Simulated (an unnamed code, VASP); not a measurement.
# The cost of calculations on LuAsBr6

The system is a crystal of composition LuAsBr6. A relaxation of cell and atoms at the r²SCAN+rVV10 level (8 atoms, 4×4×4 k mesh) took 89 s in the unnamed code, on 4 threads of an Arm Neoverse V1.

Starting cell: 8 atoms, space group R-3, edges of 7.391 Å, angles of 111.1°, 36.32 Å³ per atom. Relaxation of cell and atoms, computed with the unnamed code. Settings: plane waves to 500 eV with PAW; a 4×4×4 k mesh; no spin polarisation. r²SCAN+rVV10 took 89 s on 4 threads of an Arm Neoverse V1. Result: relaxed volume 33.29 Å³/atom, gap 3.20 eV.

The cell is the same as at the start above. Single point with forces, stress and fields on a grid, computed with VASP 6.6.1. Settings: plane waves to 600 eV with PAW (As, Br, Lu); a 4×4×4 k mesh; no spin polarisation; PBEsol. Result: gap 3.04 eV, pressure 0.1 GPa, largest force 0.025 eV/Å.

The r²SCAN+rVV10 run was launched with `dft run input.yaml --threads 4 --pin off --max-ram 4608MiB --backend cpu --events-out ev --progress --plain --runs-dir out`.

Each time is the wall time of a single run on a shared host, where other jobs can slow it. The unnamed code was a development build of December 2026, and later builds may differ in speed. Gaps are read on the k mesh, which can miss the band edges. The results hold for the settings shown, and need not be converged.
